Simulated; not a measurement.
# What MP2 and CCSD(T) cost for CH2FNaOSi

CH2FNaOSi has 7 atoms, and is taken here as neutral and with spin multiplicity 1. A run at the CCSD(T)/def2-SVP level (85 basis functions) needed 6.3 s, on 1 thread of an Intel Xeon Platinum 8488C (Sapphire Rapids). Every run below took under ten seconds.

Neighbour distances include: Na–Si 2.85 Å, Si–F 1.69 Å, Si–O 1.53 Å, Si–C 1.77 Å. Single points, computed with an electronic-structure code. Each one ran with 1 thread of an Intel Xeon Platinum 8488C (Sapphire Rapids).

| Method | Basis | Energy (hartree) | Correlation energy (hartree) | Wall time | Notes |
| --- | --- | --- | --- | --- | --- |
| MP2 | def2-TZVPP (195 functions) | −665.25274 | −0.95235 | 6.3 s | 9 frozen orbitals |
| CCSD(T) | def2-SVP (85 functions) | −664.50780 | −0.64868 | 6.3 s | 9 frozen orbitals |

No ratio is drawn from the two times, since the runs differ in settings.

The CCSD(T)/def2-SVP run was launched with `dft run input.yaml --threads 1 --pin off --max-ram 2610MiB --events-out events.jsonl --progress --plain --runs-dir runs`.

Each time is the wall time of a single run on a host shared with other jobs, which makes it rough. The times of the program are those of a development build of December 2026. Unless noted, its times include a search for a lower state from other starts. Results belong to these settings; their convergence is not shown here.
